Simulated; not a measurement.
# How long does MP2 take for C4Ta4?

C4Ta4 has 8 atoms, and is taken here as neutral and with spin multiplicity 5, which need not be its ground state. A run at the MP2/def2-TZVP level (284 basis functions) needed 30 s, on 4 threads of an Arm Neoverse V2, building on an earlier run. Every run below took under five minutes.

Neighbour distances: Ta–Ta 2.92 to 2.95 Å, Ta–C 2.02 to 2.03 Å. Single points, computed with an electronic-structure code. Settings: def2-TZVP (284 functions); unrestricted; no search from other starts; core potential; started from an earlier run. Each one ran with 4 threads of an Arm Neoverse V2.

| Method | Energy (hartree) | Correlation energy (hartree) | Wall time | Notes |
| --- | --- | --- | --- | --- |
| PBE-D4 | −380.42494 | – | 17 s |  |
| r²SCAN-D4 | −380.48112 | – | 2.1 min |  |
| HF | −376.85162 | – | 1.7 min |  |
| HSE06-D4 | −380.19773 | – | 1.9 min |  |
| PBE0-D4 | −380.20395 | – | 2.4 min |  |
| MP2 | −379.01420 | −2.16257 | 30 s | 4 frozen orbitals |

No ratio to PBE-D4 is drawn for the higher levels, because of a start from an earlier run. ⟨S²⟩ of the unrestricted determinant reaches 6.25, against 6.00 for a pure spin state.

The MP2 run was launched with `dft run in.yaml --threads 4 --pin off --events-out ev --progress --plain --max-ram 4787MiB`.

Each time is the wall time of a single run on a shared host, where other jobs can slow it. The times of the program are those of a development build of December 2026. Results belong to these settings; their convergence is not shown here.
